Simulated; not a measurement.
# Timings for CH3ClGeO: BLYP, CCSD(T) and more

CH3ClGeO (SMILES [Cl][GeH]1[CH2][O]1) has 7 atoms, and is taken here as neutral and with spin multiplicity 1. A run at the CCSD(T)/def2-TZVPP level (194 basis functions) finished in 34 s, on 2 threads of an AMD EPYC 9R45 (Zen 5). Every run below took under five minutes.

Neighbour distances include: Ge–Cl 2.13 Å, Ge–O 1.81 Å, Ge–C 1.89 Å, C–O 1.44 Å. Single points, run with an electronic-structure code. Hardware for each run: 2 threads of an AMD EPYC 9R45 (Zen 5).

| Method | Basis | Energy (hartree) | Correlation energy (hartree) | HOMO–LUMO gap (eV) | Dipole (D) | Wall time | Notes |
| --- | --- | --- | --- | --- | --- | --- | --- |
| BLYP-D4 | def2-TZVPP (194 functions) | −2652.43249 | – | 4.19 | – | 0.95 s |  |
| revPBE-D4 | def2-TZVPP (194 functions) | −2652.13554 | – | 4.30 | – | 1.0 s |  |
| B97M-V | def2-TZVPP (194 functions) | −2651.86941 | – | 4.75 | – | 4.1 s |  |
| r²SCAN-D4 | def2-TZVPP (194 functions) | −2652.30125 | – | 4.72 | 2.27 | 2.3 s | also forces |
| HSE06-D4 | def2-TZVPP (194 functions) | −2651.84814 | – | 5.59 | – | 1.6 s |  |
| PBE0-D4 | def2-TZVPP (194 functions) | −2651.86089 | – | 6.36 | – | 1.6 s |  |
| r²SCANh-D4 | def2-TZVPP (194 functions) | −2652.28376 | – | 5.49 | – | 2.4 s |  |
| PBE-QIDH | def2-TZVPP (194 functions) | −2651.42843 | – | – | – | 2.5 s | 16 frozen orbitals |
| MP2 | def2-QZVPP (363 functions) | −2650.61158 | −1.15853 | – | – | 9.5 s | 16 frozen orbitals |
| RPA@PBE | def2-TZVPP (194 functions) | −2650.65488 | −1.32879 | – | – | 2.2 s | 16 frozen orbitals |
| CCSD(T) | def2-TZVPP (194 functions) | −2650.29805 | −0.90550 | – | – | 34 s | 16 frozen orbitals |

At the same numerical settings on the same kind of machine, PBE-QIDH/def2-TZVPP took about 2.5 times as long as revPBE-D4/def2-TZVPP, RPA@PBE/def2-TZVPP about 2.2 times and CCSD(T)/def2-TZVPP about 34 times. No ratio to revPBE-D4/def2-TZVPP is drawn for r²SCAN-D4/def2-TZVPP or MP2/def2-QZVPP, since the runs differ in settings.

Neighbour distances at the start include: Ge–Cl 2.17 Å, Ge–O 1.86 Å, Ge–C 1.92 Å, C–O 1.43 Å. Geometry optimisations, run with an electronic-structure code. Settings: def2-TZVP (165 functions).

| Method | Energy (hartree) | Dipole (D) | Wall time | Hardware |
| --- | --- | --- | --- | --- |
| r²SCAN-D4 | −2652.30019 | 2.34 | 2.0 min | 1 thread, Arm Neoverse V1 |
| PBE0-D4 | −2651.85989 | 2.37 | 14 s | 2 threads, AMD EPYC 9R45 (Zen 5) |

No cost ratio is given, since the runs differ in hardware and settings.

The CCSD(T)/def2-TZVPP run was launched with `dft run in.yaml --threads 2 --pin off --events-out ev --progress --plain --max-ram 4352MiB`.

Times are wall-clock times, each measured once on a shared host, where other jobs can slow it. The times of the program are those of a development build of December 2026. Unless noted, its times include a search for a lower state from other starts. The results hold for the settings shown, and need not be converged.
